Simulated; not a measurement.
CH4NO at 2 levels of theory: results, times and hardware

CH4NO (SMILES [NH]CO) has 7 atoms, and is taken here as neutral and with spin multiplicity 2. A geometry optimisation at the PBE0/6-31G* level (53 basis functions) needed 37 s, on 1 thread of an Arm Neoverse V1. Every run below took under a minute.

Neighbour distances at the start include: C–O 1.39 Å, C–N 1.37 Å, O–H 0.97 Å, N–H 1.01 Å. Geometry optimisations, computed with an electronic-structure code. Settings: 6-31G* (53 functions); unrestricted. Hardware for each run: 1 thread of an Arm Neoverse V1.

Method  Energy (hartree)  Dipole (D)  Wall time
PBE-D4  −170.20393        1.78        12 s
PBE0    −170.21145        2.00        37 s

No cost ratio is given, since the runs differ in settings.

The PBE0 run was launched with:
    dft run input.yaml --threads 1 --pin off --max-ram 2048MiB --backend cpu --events-out ev --progress --plain --runs-dir out

Times are wall-clock times, each measured once on a host shared with other jobs, which makes it rough. The program was a development build of December 2026, and later builds may differ in speed. Unless noted, its times include a search for a lower state from other starts. The results hold for the settings shown, and need not be converged.
